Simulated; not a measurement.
# How long does CCSD(T) take for C5H6N2O?

C5H6N2O (SMILES Nc1c[nH]cc1C=O) has 14 atoms, and is taken here as neutral and with spin multiplicity 1. A run at the CCSD(T)/def2-SVP level (142 basis functions) finished in 1.8 min, on 2 threads of an Intel Xeon at 2.5 GHz (Skylake/Cascade Lake).

Neighbour distances include: C–O 1.22 Å, C–N 1.35 to 1.39 Å, C–C 1.39 to 1.45 Å, N–H 1.01 to 1.02 Å. Single points, computed with an electronic-structure code. Each one ran with 2 threads of an Intel Xeon at 2.5 GHz (Skylake/Cascade Lake).

| Method | Basis | Energy (hartree) | Correlation energy (hartree) | Wall time | Notes |
| --- | --- | --- | --- | --- | --- |
| MP2 | def2-TZVPP (332 functions) | −378.15015 | −1.43205 | 38 s | 8 frozen orbitals |
| CCSD(T) | def2-SVP (142 functions) | −377.53964 | −1.24914 | 1.8 min | 8 frozen orbitals |

No cost ratio is given, since the runs differ in settings.

Another geometry was used too. Neighbour distances include: C–O 1.22 Å, C–N 1.34 to 1.37 Å, C–C 1.37 to 1.44 Å, N–H 1.01 Å. Single point, computed with an electronic-structure code. Settings: def2-SVP (142 functions); no search from other starts. r²SCAN-D4 took 6.9 s on 2 threads of an Intel Xeon at 2.5 GHz (Skylake/Cascade Lake). Result: energy −378.37672 hartree, HOMO–LUMO gap 3.12 eV.

The CCSD(T)/def2-SVP run was launched with `dft run input.yaml --threads 2 --pin off --max-ram 5220MiB --events-out events.jsonl --progress --plain --runs-dir runs`.

Times are wall-clock times, each measured once on a shared host, where other jobs can slow it. The program was a development build of December 2026, and later builds may differ in speed. Unless noted, its times include a search for a lower state from other starts. Results belong to these settings; their convergence is not shown here.
